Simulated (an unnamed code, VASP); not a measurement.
HfSnI6: PBEsol and r²SCAN

The system is a crystal of composition HfSnI6. A relaxation of cell and atoms at the r²SCAN+rVV10 level (8 atoms, 4×4×4 k mesh) needed 2.6 min in the unnamed code, on 4 threads of an Intel Xeon at 2.5 GHz (Skylake/Cascade Lake).

Starting cell: 8 atoms, space group Fm-3m, edges of 8.367 Å, angles of 60°, 51.77 Å³ per atom. Relaxation of cell and atoms, run with the unnamed code. Settings: plane waves to 500 eV with PAW; a 4×4×4 k mesh; no spin polarisation. r²SCAN+rVV10 took 2.6 min on 4 threads of an Intel Xeon at 2.5 GHz (Skylake/Cascade Lake). Result: relaxed volume 52.53 Å³/atom, gap 1.88 eV.

The cell is the same as at the start above. Single point with forces and stress, run with VASP 6.6.1. Settings: plane waves to 500 eV with PAW (Hf_pv, I, Sn_d); a 4×4×4 k mesh; no spin polarisation; PBEsol. Result: gap 1.47 eV, pressure −0.1 GPa, largest force 0.030 eV/Å.

The r²SCAN+rVV10 run was launched with:
    dft run input.yaml --threads 4 --pin off --max-ram 4608MiB --backend cpu --events-out ev --progress --plain --runs-dir out

Times are wall-clock times, each measured once on a host shared with other jobs, which makes it rough. The unnamed code was a development build of December 2026, and later builds may differ in speed. Gaps are read on the k mesh, which can miss the band edges. Results belong to these settings; their convergence is not shown here.
